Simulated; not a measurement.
# How long does CCSD(T) take for Si2HF2?

Si2HF2 has 5 atoms, and is taken here with a charge of +1 and with spin multiplicity 1. A run at the CCSD(T)/def2-TZVPP level (160 basis functions) took 16 s, on 2 threads of an Intel Xeon 6975P-C (Granite Rapids).

Neighbour distances: Si–Si 2.72 Å, Si–F 1.56 to 1.58 Å, Si–H 1.50 Å. Single points, computed with an electronic-structure code. Settings: def2-TZVPP (160 functions). Hardware for each run: 2 threads of an Intel Xeon 6975P-C (Granite Rapids).
- PBE-D4: 1.2 s; energy −778.65128 hartree
- r²SCAN-D4: 2.8 s; energy −778.98733 hartree
- B3LYP-D4: 1.9 s; energy −779.17836 hartree
- PBE0-D4: 1.7 s; energy −778.69434 hartree, HOMO–LUMO gap 3.91 eV
- ωB97M-V: 5.5 s; energy −779.05435 hartree
- CCSD(T) (12 frozen orbitals): 16 s; energy −777.93984 hartree, correlation energy −0.72561 hartree

On like hardware and at like settings, r²SCAN-D4 took about 2.4 times as long as PBE-D4, ωB97M-V about 4.8 times and CCSD(T) about 13 times.

The CCSD(T) run was launched with `dft run in.yaml --threads 2 --pin off --events-out ev --progress --plain --max-ram 4352MiB`.

Each time is the wall time of a single run on a shared host, where other jobs can slow it. The times of the program are those of a development build of December 2026. Unless noted, its times include a search for a lower state from other starts. Results belong to these settings; their convergence is not shown here.
